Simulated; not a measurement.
# Timings for C4H4F: HF and r²SCAN

C4H4F (SMILES C=C=C[CH-]F) has 9 atoms, and is taken here with a charge of −1 and with spin multiplicity 1. A run at the r²SCAN-D4/def2-SVPD level (135 basis functions) needed 3.6 s, on 2 threads of an Intel Xeon at 2.5 GHz (Skylake/Cascade Lake). Every run below took under ten seconds.

Neighbour distances: C–F 1.42 Å, C–C 1.31 to 1.37 Å, C–H 1.09 to 1.11 Å. Single points, computed with an electronic-structure code. Each one ran with 2 threads of an Intel Xeon at 2.5 GHz (Skylake/Cascade Lake).

| Method | Basis | Energy (hartree) | Wall time | Notes |
| --- | --- | --- | --- | --- |
| r²SCAN-D4 | def2-SVPD (135 functions) | −254.26281 | 3.6 s | no search from other starts |
| HF | STO-3G (29 functions) | −249.65498 | 0.31 s |  |

No cost ratio is given, since the runs differ in settings.

The r²SCAN-D4/def2-SVPD run was launched with `dft run input.yaml --threads 2 --pin off --max-ram 4350MiB --events-out events.jsonl --progress --plain --runs-dir runs`.

Times are wall-clock times, each measured once on a shared host, where other jobs can slow it. The program was a development build of December 2026, and later builds may differ in speed. Unless noted, its times include a search for a lower state from other starts. The results hold for the settings shown, and need not be converged.
